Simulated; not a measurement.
# What r²SCAN and CCSD(T) cost for AlGeSiHF2

AlGeSiHF2 has 6 atoms, and is taken here as neutral and with spin multiplicity 1. A run at the CCSD(T)/def2-SVP level (101 basis functions) took 8.1 s, on 1 thread of an Intel Xeon 6975P-C (Granite Rapids). Every run below took under ten seconds.

Neighbour distances include: Ge–Si 2.31 Å, Al–Ge 2.40 Å, Al–Si 2.87 Å, Si–F 1.65 Å. Single points, computed with an electronic-structure code. Each run used 1 thread of an Intel Xeon 6975P-C (Granite Rapids).
- MP2 (def2-TZVPP, 208 functions; 21 frozen orbitals): 8.1 s; energy −2806.80343 hartree, correlation energy −0.93112 hartree
- CCSD(T) (def2-SVP, 101 functions; 21 frozen orbitals): 8.1 s; energy −2805.93543 hartree, correlation energy −0.78167 hartree

No ratio is drawn from the two times, since the runs differ in settings.

Another geometry was used too. Neighbour distances include: Ge–Si 2.26 Å, Al–Ge 2.36 Å, Al–Si 2.88 Å, Si–F 1.64 Å. Single point, computed with an electronic-structure code. Settings: def2-SVP (101 functions); no search from other starts. r²SCAN-D4 took 1.7 s on 1 thread of an Intel Xeon 6975P-C (Granite Rapids). Result: energy −2808.58376 hartree, HOMO–LUMO gap 2.73 eV.

The CCSD(T)/def2-SVP run was launched with `dft run input.yaml --threads 1 --pin off --max-ram 2610MiB --events-out events.jsonl --progress --plain --runs-dir runs`.

Times are wall-clock times, each measured once on a host shared with other jobs, which makes it rough. The program was a development build of December 2026, and later builds may differ in speed. Unless noted, its times include a search for a lower state from other starts. Results belong to these settings; their convergence is not shown here.
